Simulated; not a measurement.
# Mg4Te3S at 4 levels of theory: results, times and hardware

The system is a crystal of composition Mg4Te3S. A run at the HSE06 level (8 atoms, 4×4×4 k mesh) took 2.0 min, on 4 threads of an Arm Neoverse V1. Every run below took under five minutes.

Cell: 8 atoms, space group Pm-3m, edges of 5.796 Å, angles of 90°, 24.34 Å³ per atom. Single points with forces, stress and bands on a path, computed with an electronic-structure code. Settings: a 4×4×4 k mesh; no spin polarisation. Each run used 4 threads of an Arm Neoverse V1.

| Method | Basis | Gap (eV) | Pressure (GPa) | Wall time | Notes |
| --- | --- | --- | --- | --- | --- |
| PBE | PAW, 420 eV | 0.50 | 0.7 | 7.2 s |  |
| r²SCAN | PAW, 500 eV | 1.03 | 0.0 | 6.5 s |  |
| HSE06 | PAW, 420 eV | 1.15 | −0.5 | 2.0 min |  |
| PBE0 | PAW, 420 eV | 1.80 | −0.5 | 2.1 min | also fields on a grid |

No ratio to PBE is drawn for r²SCAN, HSE06 or PBE0, since the runs differ in settings. From PBE to HSE06 the gap goes from 0.50 to 1.15 eV.

Starting cell: 8 atoms, space group Pm-3m, edges of 5.822 Å, angles of 90°, 24.67 Å³ per atom. Relaxation of cell and atoms, computed with an electronic-structure code. Settings: plane waves to 500 eV with PAW; a 4×4×4 k mesh; no spin polarisation. r²SCAN took 16 s on 4 threads of an Arm Neoverse V1. Result: relaxed volume 24.34 Å³/atom, gap 1.03 eV.

The HSE06 run was launched with `dft run input.yaml --threads 4 --pin off --max-ram 5529MiB --backend cpu --events-out ev --progress --plain --runs-dir out`.

Times are wall-clock times, each measured once on a host shared with other jobs, which makes it rough. The times of the program are those of a development build of December 2026. Gaps are read on the k mesh, which can miss the band edges. The results hold for the settings shown, and need not be converged.
